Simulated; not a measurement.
# The cost of calculations on C12H15F9N2O3S

C12H15F9N2O3S (SMILES CCCCn1cc[n+](C)c1.O=S(=O)([O-])C(F)(F)C(F)(F)C(F)(F)C(F)(F)F) has 42 atoms, and is taken here as neutral and with spin multiplicity 1. A run at the RPA@PBE/def2-SVP level (457 basis functions) took 18 s, on one NVIDIA H100 GPU and 2 threads of an AMD EPYC 7R13 (Zen 3), building on an earlier run.

Neighbour distances include: S–O 1.49 to 1.51 Å, C–S 1.89 Å, C–F 1.34 to 1.37 Å, C–N 1.34 to 1.47 Å. No bond of normal length joins C8H15N2 and C4F9O3S, which come within 2.08 Å. Single points, computed with an electronic-structure code. Settings: no search from other starts; started from an earlier run. Each run used one NVIDIA H100 GPU and 2 threads of an AMD EPYC 7R13 (Zen 3).

| Method | Basis | Energy (hartree) | Correlation energy (hartree) | HOMO–LUMO gap (eV) | Dipole (D) | Wall time | Notes |
| --- | --- | --- | --- | --- | --- | --- | --- |
| PBE-D4 | def2-TZVP (933 functions) | −2097.07721 | – | 3.32 | 11.48 | 22 s | density fitting; also forces |
| r²SCAN-D4 | def2-TZVP (933 functions) | −2098.18825 | – | 3.84 | – | 16 s | density fitting |
| HF | def2-TZVP (933 functions) | −2089.75066 | – | 12.70 | – | 16 s | density fitting |
| PBE0-D4 | def2-TZVP (933 functions) | −2097.11784 | – | 5.91 | – | 16 s | density fitting |
| PBE-QIDH | def2-TZVP (933 functions) | −2096.74676 | – | – | – | 27 s | 31 frozen orbitals; density fitting |
| MP2 | def2-SVP (457 functions) | −2091.85141 | −4.32530 | – | – | 13 s | 31 frozen orbitals |
| RPA@PBE | def2-SVP (457 functions) | −2093.76736 | −6.50838 | – | – | 18 s | 31 frozen orbitals |

No ratio to PBE-D4/def2-TZVP is drawn for the higher levels, since the runs differ in settings. A busy host probably lengthened the runs of HF/def2-TZVP and PBE0-D4/def2-TZVP.

The RPA@PBE/def2-SVP run was launched with `dft run in.yaml --threads 2 --pin off --events-out ev --progress --plain --max-ram 32768MiB --backend cuda --devices 0, --max-vram 18GiB`.

Each time is the wall time of a single run on a shared host, where other jobs can slow it. Other jobs may have used the GPU too. The times of the program are those of a development build of December 2026. The results hold for the settings shown, and need not be converged.
